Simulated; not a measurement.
C2H8AlN at 3 levels of theory: results, times and hardware

C2H8AlN has 12 atoms, and is taken here as neutral and with spin multiplicity 3, which need not be its ground state. A run at the PBE0-D4/def2-TZVP level (178 basis functions) needed 4.8 s, on 4 threads of an Arm Neoverse V2.

Neighbour distances: Al–N 1.79 Å, Al–C 1.97 Å, N–H 1.02 Å, C–H 1.11 Å. Single points, run with an electronic-structure code. Settings: def2-TZVP (178 functions); unrestricted; no search from other starts. Hardware for each run: 4 threads of an Arm Neoverse V2.

Method     Energy (hartree)  Wall time  Notes
PBE-D4     −377.81212        4.1 s      started from an earlier run
r²SCAN-D4  −378.01666        14 s       started from an earlier run
PBE0-D4    −377.83868        4.8 s

No ratio to PBE-D4 is drawn for r²SCAN-D4 or PBE0-D4, because of different settings or a start from an earlier run.

The PBE0-D4 run was launched with:
    dft run in.yaml --threads 4 --pin off --events-out ev --progress --plain --max-ram 3916MiB

Each time is the wall time of a single run on a shared host, where other jobs can slow it. The program was a development build of December 2026, and later builds may differ in speed. Results belong to these settings; their convergence is not shown here.
